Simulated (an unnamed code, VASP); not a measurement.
# The cost of calculations on Cu14Sb

The system is a slab of composition Cu14Sb. A relaxation of the atoms at the r²SCAN level (15 atoms, 9×9×1 k mesh) took 1.8 min in the unnamed code, on 4 threads of an Intel Xeon 6975P-C (Granite Rapids).

Starting cell: 15 atoms, edges of 4.383, 4.383 and 20.265 Å, angles of 90°, 90° and 120°. Relaxation of the atoms, computed with the unnamed code. Further output: fields on a grid. Settings: plane waves to 500 eV with PAW (an earlier set); a 9×9×1 k mesh; no spin polarisation. r²SCAN took 1.8 min on 4 threads of an Intel Xeon 6975P-C (Granite Rapids). Result: no gap.

Another structure of this composition, at the start: 15 atoms, edges of 4.444, 4.444 and 20.380 Å, angles of 90°, 90° and 120°. Relaxation of the atoms, run with VASP 6.6.1. Settings: plane waves to 520 eV with PAW (Cu, Sb); a 6×6×1 k mesh; no spin polarisation; PBE. Result: no gap.

The r²SCAN run was launched with `dft run input.yaml --threads 4 --pin off --max-ram 10240MiB --backend cpu --events-out ev --progress --plain --runs-dir out`.

Times are wall-clock times, each measured once on a shared host, where other jobs can slow it. The times of the unnamed code are those of a development build of December 2026. Results belong to these settings; their convergence is not shown here.
